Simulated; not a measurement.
# C6H11ClO2: results and run times by method

C6H11ClO2 (SMILES CCCOC(=O)CCCl) has 20 atoms, and is taken here as neutral and with spin multiplicity 3, which need not be its ground state. A run at the B3LYP-D4/def2-TZVP level (351 basis functions) took 34 s, on 4 threads of an Intel Xeon at 2.7 GHz.

Neighbour distances: C–Cl 1.78 Å, C–O 1.20 to 1.43 Å, C–C 1.50 to 1.52 Å, C–H 1.09 Å. Single point, computed with an electronic-structure code. Settings: cc-pVTZ (428 functions); unrestricted. r²SCAN50 took 13 s on one NVIDIA H100 GPU and 4 threads of an AMD EPYC 7R13 (Zen 3). Result: energy −845.56956 hartree.

Another geometry was used too. Neighbour distances: C–Cl 1.80 Å, C–O 1.21 to 1.45 Å, C–C 1.51 to 1.53 Å, C–H 1.09 Å. Single point with forces, computed with an electronic-structure code. Settings: def2-TZVP (351 functions); unrestricted. B3LYP-D4 took 34 s on 4 threads of an Intel Xeon at 2.7 GHz. Result: energy −845.94458 hartree, dipole 2.66 D.

The B3LYP-D4/def2-TZVP run was launched with `dft run input.yaml --threads 4 --pin off --max-ram 11264MiB --backend cpu --events-out ev --progress --plain --runs-dir out`.

Each time is the wall time of a single run on a shared host, where other jobs can slow it. Other jobs may have used the GPU too. The times of the program are those of a development build of December 2026. Unless noted, its times include a search for a lower state from other starts. Results belong to these settings; their convergence is not shown here.
